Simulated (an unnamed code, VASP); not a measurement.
The cost of calculations on LiCo2Si

The system is a crystal of composition LiCo2Si. A relaxation of cell and atoms at the r²SCAN level (4 atoms, 14×14×14 k mesh) needed 59 s in the unnamed code, on 1 thread of an Intel Xeon Platinum 8259CL (Cascade Lake).

Starting cell: 4 atoms, space group Fm-3m, edges of 3.863 Å, angles of 60°, 10.19 Å³ per atom. Relaxation of cell and atoms, computed with the unnamed code. Settings: plane waves to 500 eV with PAW; a 14×14×14 k mesh; no spin polarisation. r²SCAN took 59 s on 1 thread of an Intel Xeon Platinum 8259CL (Cascade Lake). Result: relaxed volume 9.89 Å³/atom, no gap.

The cell is the same as at the start above. Single point, run with VASP 6.6.1. Settings: plane waves to 750 eV with PAW (Co, Li_sv, Si); a 6×6×6 k mesh; no spin polarisation; PBE, with 1 MPI rank on an Intel Xeon Platinum 8488C (Sapphire Rapids). Result: no gap, pressure 0.1 GPa.

The r²SCAN run was launched with:
    dft run input.yaml --threads 1 --pin off --max-ram 2560MiB --backend cpu --events-out ev --progress --plain --runs-dir out

Times are wall-clock times, each measured once on a host shared with other jobs, which makes it rough. The times of the unnamed code are those of a development build of December 2026. The results hold for the settings shown, and need not be converged.
